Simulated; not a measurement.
# How long does CCSD(T) take for SiH3TeOCl?

SiH3TeOCl (SMILES O[SiH2][Te]Cl) has 7 atoms, and is taken here as neutral and with spin multiplicity 1. A run at the CCSD(T)/def2-SVP level (91 basis functions) finished in 25 s, on 1 thread of an Intel Xeon at 2.5 GHz (Skylake/Cascade Lake). Every run below took under a minute.

Neighbour distances include: Te–Cl 2.41 Å, Si–Te 2.52 Å, Si–O 1.65 Å, Si–H 1.49 Å. Single points, run with an electronic-structure code. Settings: core potential. Hardware for each run: 1 thread of an Intel Xeon at 2.5 GHz (Skylake/Cascade Lake).

| Method | Basis | Energy (hartree) | Correlation energy (hartree) | Wall time | Notes |
| --- | --- | --- | --- | --- | --- |
| MP2 | def2-TZVPP (207 functions) | −1093.19673 | −1.01169 | 27 s | 15 frozen orbitals |
| CCSD(T) | def2-SVP (91 functions) | −1092.39286 | −0.58631 | 25 s | 15 frozen orbitals |

No ratio is drawn from the two times, since the runs differ in settings.

Another geometry was used too. Neighbour distances include: Te–Cl 2.37 Å, Si–Te 2.52 Å, Si–O 1.62 Å, Si–H 1.45 to 1.46 Å. Single point, run with an electronic-structure code. Settings: def2-SVP (91 functions); no search from other starts; core potential. r²SCAN-D4 took 6.0 s on 1 thread of an Intel Xeon at 2.5 GHz (Skylake/Cascade Lake). Result: energy −1094.51851 hartree, HOMO–LUMO gap 2.33 eV.

The CCSD(T)/def2-SVP run was launched with `dft run input.yaml --threads 1 --pin off --max-ram 2610MiB --events-out events.jsonl --progress --plain --runs-dir runs`.

Each time is the wall time of a single run on a host shared with other jobs, which makes it rough. The program was a development build of December 2026, and later builds may differ in speed. Unless noted, its times include a search for a lower state from other starts. The results hold for the settings shown, and need not be converged.
